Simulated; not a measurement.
# InGeSiH2 at 2 levels of theory: results, times and hardware

InGeSiH2 (SMILES [SiH+]=[GeH][In]) has 5 atoms, and is taken here with a charge of +1 and with spin multiplicity 3, which need not be its ground state. A run at the r²SCAN-D4/def2-SVP level (86 basis functions) finished in 12 s, on 1 thread of an Arm Neoverse N1. Every run below took under a minute.

Neighbour distances: In–Ge 2.95 Å, Ge–Si 2.39 Å, Ge–H 1.72 Å, Si–H 1.49 Å. Single points, run with an electronic-structure code. Settings: unrestricted. Each one ran with 1 thread of an Arm Neoverse N1.

| Method | Basis | Energy (hartree) | Wall time | Notes |
| --- | --- | --- | --- | --- |
| r²SCAN-D4 | def2-SVP (86 functions) | −2557.19851 | 12 s | no search from other starts; core potential |
| HF | STO-3G (56 functions) | −8021.11734 | 12 s |  |

No cost ratio is given, since the runs differ in settings.

The r²SCAN-D4/def2-SVP run was launched with `dft run input.yaml --threads 1 --pin off --max-ram 2610MiB --events-out events.jsonl --progress --plain --runs-dir runs`.

Times are wall-clock times, each measured once on a shared host, where other jobs can slow it. The times of the program are those of a development build of December 2026. Unless noted, its times include a search for a lower state from other starts. The results hold for the settings shown, and need not be converged.
